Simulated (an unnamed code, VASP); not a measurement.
# The cost of calculations on SnSi

The system is a crystal of composition SnSi. A run at the HSE06 level (2 atoms, 4×4×4 k mesh) needed 3.9 min in VASP, with 1 MPI rank on an Intel Xeon Platinum 8559C (Emerald Rapids).

Cell: 2 atoms, space group Fm-3m, edges of 3.978 Å, angles of 60°, 22.25 Å³ per atom. Single points, computed with VASP 6.6.1. Settings: plane waves to 520 eV with PAW (Si, Sn_d); no spin polarisation.

| Method | k mesh | Gap (eV) | Pressure (GPa) | Wall time | Hardware | Notes |
| --- | --- | --- | --- | --- | --- | --- |
| PBE | 6×6×6 | none | 1.1 | 12 s | 1 MPI rank, Intel Xeon Platinum 8259CL (Cascade Lake) | also fields on a grid |
| r²SCAN | 6×6×6 | none | 0.0 | 32 s | 1 MPI rank, Intel Xeon Platinum 8559C (Emerald Rapids) |  |
| HSE06 | 4×4×4 | none | 0.6 | 3.9 min | 1 MPI rank, Intel Xeon Platinum 8559C (Emerald Rapids) |  |

No ratio to PBE is drawn for r²SCAN or HSE06, since the runs differ in hardware and settings. The times of r²SCAN and HSE06 include a first step with PBE, which took 6.4 s and 4.6 s.

Starting cell: 2 atoms, space group Fm-3m, edges of 4.000 Å, angles of 60°, 22.63 Å³ per atom. Relaxation of cell and atoms, run with the unnamed code. Settings: plane waves to 500 eV with PAW; an 8×8×8 k mesh; no spin polarisation; r²SCAN. Result: relaxed volume 22.25 Å³/atom, no gap.

Each step of the HSE06 run was launched with `mpirun -np 1 vasp_std > vasp.out`.

Times are wall-clock times, each measured once on a host shared with other jobs, which makes it rough. The unnamed code was a development build of December 2026. The 4×4×4 mesh is coarse, and a denser one would cost more. The results hold for the settings shown, and need not be converged.
